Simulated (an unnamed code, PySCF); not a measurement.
AuCl at 13 levels of theory: results, times and hardware

AuCl (SMILES [Cl][Au]) has 2 atoms, and is taken here as neutral and with spin multiplicity 1. A run at the CCSD(T)/def2-QZVPP level (158 basis functions) finished in 4.5 s in the unnamed code, on one NVIDIA H100 GPU and 2 threads of an AMD EPYC 7R13 (Zen 3).

Neighbour distances: Au–Cl 2.23 Å. Single points, computed with the unnamed code. Settings: core potential.

Method      Basis                       Energy (hartree)  Correlation energy (hartree)  HOMO–LUMO gap (eV)  Dipole (D)  Wall time  Hardware                                            Notes
BLYP-D4     def2-TZVPP (98 functions)   −595.94967        –                             1.92                –           0.76 s     2 threads, AMD EPYC 7R13 (Zen 3)
revPBE-D4   def2-TZVPP (98 functions)   −595.96856        –                             2.06                –           0.65 s     2 threads, AMD EPYC 7R13 (Zen 3)
B97M-V      def2-TZVPP (98 functions)   −595.82733        –                             2.47                –           2.2 s      2 threads, AMD EPYC 7R13 (Zen 3)
r²SCAN-D4   def2-TZVPP (98 functions)   −595.98673        –                             2.46                3.53        1.8 s      2 threads, AMD EPYC 7R13 (Zen 3)                    also forces
HSE06-D4    def2-TZVPP (98 functions)   −595.79763        –                             3.45                –           0.85 s     2 threads, AMD EPYC 7R13 (Zen 3)
PBE0-D4     def2-TZVPP (98 functions)   −595.80567        –                             4.22                –           0.81 s     2 threads, AMD EPYC 7R13 (Zen 3)
r²SCAN0-D4  def2-TZVPP (98 functions)   −595.92254        –                             4.52                –           1.8 s      2 threads, AMD EPYC 7R13 (Zen 3)
B2PLYP      def2-TZVPP (98 functions)   −595.69074        –                             –                   –           1.6 s      2 threads, AMD EPYC 7R13 (Zen 3)                    5 frozen orbitals
RPA@PBE     def2-TZVPP (98 functions)   −595.38168        −1.09350                      –                   –           1.4 s      2 threads, AMD EPYC 7R13 (Zen 3)                    5 frozen orbitals
CCSD(T)     def2-TZVPP (98 functions)   −595.12052        −0.79417                      –                   –           3.0 s      2 threads, AMD EPYC 7R13 (Zen 3)                    5 frozen orbitals
CCSD(T)     def2-QZVPP (158 functions)  −595.23794        −0.89728                      –                   –           4.5 s      1 × NVIDIA H100 + 2 threads, AMD EPYC 7R13 (Zen 3)  5 frozen orbitals

At the same numerical settings on the same kind of machine, B2PLYP/def2-TZVPP took about 0.72 times as long as B97M-V/def2-TZVPP, RPA@PBE/def2-TZVPP about 0.63 times and CCSD(T)/def2-TZVPP about 1.4 times. A ratio under one can come from fewer iterations or a quieter host. No ratio to B97M-V/def2-TZVPP is drawn for HSE06-D4/def2-TZVPP, PBE0-D4/def2-TZVPP or CCSD(T)/def2-QZVPP, because of different hardware or settings or a very short run.

Neighbour distances at the start: Au–Cl 2.22 Å. Geometry optimisations, computed with the unnamed code. Settings: def2-TZVPP (98 functions); core potential. Each run used 2 threads of an Intel Xeon at 2.5 GHz (Skylake/Cascade Lake).

Method     Energy (hartree)  Dipole (D)  Wall time  Notes
PBE-D4     −595.81707        3.19        10 s
r²SCAN-D4  −595.98679        3.50        17 s
B3LYP-D4   −596.02858        3.67        12 s
B2PLYP     −595.69075        –           35 s       5 frozen orbitals

No ratio to PBE-D4 is drawn for r²SCAN-D4, B3LYP-D4 or B2PLYP, because of possibly different numbers of steps.

Another geometry was used too. Neighbour distances: Au–Cl 2.24 Å. Single point, run with PySCF 2.14.0. Settings: def2-mTZVPP (63 functions); unrestricted; density fitting; core potential. MP2 (5 frozen orbitals) result: energy −594.65916 hartree, correlation energy −0.34086 hartree.

The CCSD(T)/def2-QZVPP run was launched with:
    dft run in.yaml --threads 2 --pin off --events-out ev --progress --plain --max-ram 32768MiB --backend cuda --devices 0, --max-vram 18GiB

Each time is the wall time of a single run on a host shared with other jobs, which makes it rough. Other jobs may have used the GPU too. The unnamed code was a development build of December 2026, and later builds may differ in speed. Unless noted, its times include a search for a lower state from other starts. The results hold for the settings shown, and need not be converged.
